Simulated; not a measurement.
# How long does r²SCAN take for MnAlGe?

The system is a crystal of composition MnAlGe. A relaxation of cell and atoms at the r²SCAN level (6 atoms, 7×7×5 k mesh) needed 2.5 min, on 2 threads of an Arm Neoverse V2. Every run below took under five minutes.

Starting cell: 6 atoms, space group P4/nmm, edges of 3.914, 3.914 and 5.933 Å, angles of 90°, 15.15 Å³ per atom. Relaxations of cell and atoms, run with an electronic-structure code. Settings: spin-polarised.
- LDA (plane waves to 420 eV with PAW; 10×10×8 mesh; also populations): 2.0 min on 2 threads of an Intel Xeon 6975P-C (Granite Rapids); relaxed volume 13.97 Å³/atom, no gap, net moment 3.17 μB
- PBE (plane waves to 420 eV with PAW; 10×10×8 mesh; also populations): 1.8 min on 2 threads of an Intel Xeon 6975P-C (Granite Rapids); relaxed volume 14.93 Å³/atom, no gap, net moment 4.00 μB
- r²SCAN (plane waves to 500 eV with PAW; 7×7×5 mesh): 2.5 min on 2 threads of an Arm Neoverse V2; relaxed volume 14.87 Å³/atom, no gap, net moment 4.82 μB

No ratio to PBE is drawn for r²SCAN, since the runs differ in hardware and settings.

The r²SCAN run was launched with `dft run input.yaml --threads 2 --pin off --max-ram 5632MiB --backend cpu --events-out ev --progress --plain --runs-dir out`.

Each time is the wall time of a single run on a host shared with other jobs, which makes it rough. The program was a development build of December 2026, and later builds may differ in speed. With spin, its times can include a search for a lower state. Some runs may not have reached the lowest state. The results hold for the settings shown, and need not be converged.
